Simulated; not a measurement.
# C2H7BrInN at 12 levels of theory: results, times and hardware

C2H7BrInN (SMILES C[N](C)[InH][Br]) has 12 atoms, and is taken here as neutral and with spin multiplicity 1. A run at the CCSD(T)/def2-TZVPP level (289 basis functions) finished in 13 s, on one NVIDIA H100 GPU and 2 threads of an AMD EPYC 7R13 (Zen 3). Every run below took under a minute.

Neighbour distances include: In–Br 2.48 Å, In–N 2.00 Å, C–N 1.44 Å, In–H 1.70 Å. Single points, computed with an electronic-structure code. Settings: core potential. Hardware for each run: one NVIDIA H100 GPU and 2 threads of an AMD EPYC 7R13 (Zen 3).

| Method | Basis | Energy (hartree) | Correlation energy (hartree) | HOMO–LUMO gap (eV) | Dipole (D) | Wall time | Notes |
| --- | --- | --- | --- | --- | --- | --- | --- |
| LDA | def2-TZVPP (289 functions) | −2894.47265 | – | 3.16 | – | 2.8 s |  |
| BLYP-D4 | def2-TZVPP (289 functions) | −2899.49103 | – | 3.20 | – | 2.5 s |  |
| B97M-V | def2-TZVPP (289 functions) | −2899.09328 | – | 3.52 | – | 4.2 s |  |
| r²SCAN-D4 | def2-TZVPP (289 functions) | −2899.53730 | – | 3.66 | 2.85 | 3.1 s | also forces |
| HF | def2-TZVPP (289 functions) | −2895.97930 | – | – | – | 3.9 s |  |
| HSE06-D4 | def2-TZVPP (289 functions) | −2899.10150 | – | 4.33 | – | 3.5 s |  |
| PBE0-D4 | def2-TZVPP (289 functions) | −2899.10685 | – | 5.08 | – | 3.1 s |  |
| r²SCANh-D4 | def2-TZVPP (289 functions) | −2899.51717 | – | 4.34 | – | 3.4 s |  |
| PBE-QIDH | def2-TZVPP (289 functions) | −2898.56917 | – | – | – | 4.6 s | 16 frozen orbitals |
| MP2 | def2-QZVPP (552 functions) | −2897.71024 | −1.67342 | – | – | 7.5 s | 16 frozen orbitals |
| RPA@PBE | def2-TZVPP (289 functions) | −2897.66267 | −1.75566 | – | – | 6.5 s | 16 frozen orbitals |
| CCSD(T) | def2-TZVPP (289 functions) | −2897.18102 | −1.20166 | – | – | 13 s | 16 frozen orbitals |

No ratio to LDA/def2-TZVPP is drawn for the higher levels, because of different settings or a GPU on a shared host.

The CCSD(T)/def2-TZVPP run was launched with `dft run in.yaml --threads 2 --pin off --events-out ev --progress --plain --max-ram 32768MiB --backend cuda --devices 0, --max-vram 18GiB`.

Each time is the wall time of a single run on a host shared with other jobs, which makes it rough. Other jobs may have used the GPU too. The times of the program are those of a development build of December 2026. Unless noted, its times include a search for a lower state from other starts. The results hold for the settings shown, and need not be converged.
